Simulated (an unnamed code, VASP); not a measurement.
How long does HSE06 take for RuIF?

The system is a slab of composition RuIF. A run at the HSE06 level (3 atoms, 6×6×1 k mesh) finished in 2.3 min in the unnamed code, on 4 threads of an Arm Neoverse V2.

Cell: 3 atoms, edges of 3.637, 3.637 and 30.007 Å, angles of 90°, 90° and 120°. Single points with forces, stress and bands on a path, run with the unnamed code. Settings: no spin polarisation. Hardware for each run: 4 threads of an Arm Neoverse V2.

Method  Basis        k mesh   Gap (eV)  Largest force (eV/Å)  Wall time  Notes
PBE     PAW, 420 eV  12×12×1  0.83      0.194                 6.8 s
r²SCAN  PAW, 500 eV  12×12×1  1.10      0.000                 13 s       also fields on a grid
HF      PAW, 420 eV  6×6×1    9.71      3.769                 2.8 min
HSE06   PAW, 420 eV  6×6×1    2.17      0.290                 2.3 min    also fields on a grid
PBE0    PAW, 420 eV  6×6×1    2.94      0.365                 2.2 min

At the same numerical settings on the same kind of machine, PBE0 took about 0.78 times as long as HF. A ratio under one can come from fewer iterations or a quieter host. No ratio to HF is drawn for HSE06, since the runs differ in settings.

The cell is the same as above. Single points with forces and stress, computed with VASP 6.6.1. Settings: plane waves to 520 eV with PAW (F, I, Ru_pv); no spin polarisation.

Method  k mesh   Gap (eV)  Largest force (eV/Å)
PBE     12×12×1  0.83      0.190
r²SCAN  12×12×1  1.10      0.040
PBE0    6×6×1    2.94      0.333

The gap is 0.27 eV wider with r²SCAN than with PBE.

The starting cell is the same as above. Relaxation of the atoms and part of the cell, run with the unnamed code. Further output: fields on a grid. Settings: plane waves to 420 eV with PAW; a 6×6×1 k mesh; no spin polarisation. HSE06 took 6.0 min on 4 threads of an Arm Neoverse V2. Result: gap 2.14 eV.

Another structure of this composition, at the start: 3 atoms, edges of 3.752, 3.752 and 29.577 Å, angles of 90°, 90° and 120°. Relaxations of the atoms and part of the cell, computed with the unnamed code. Settings: a 12×12×1 k mesh; no spin polarisation. Hardware for each run: 4 threads of an Arm Neoverse V2.

Method  Basis        Gap (eV)  Wall time
PBEsol  PAW, 420 eV  1.03      22 s
r²SCAN  PAW, 500 eV  1.34      49 s

No cost ratio is given, since the runs differ in settings.

The HSE06 (single point) run was launched with:
    dft run input.yaml --threads 4 --pin off --max-ram 5529MiB --backend cpu --events-out ev --progress --plain --runs-dir out

Times are wall-clock times, each measured once on a shared host, where other jobs can slow it. The unnamed code was a development build of December 2026, and later builds may differ in speed. Gaps lie between the cell's highest filled and lowest empty level on the k mesh. The results hold for the settings shown, and need not be converged.
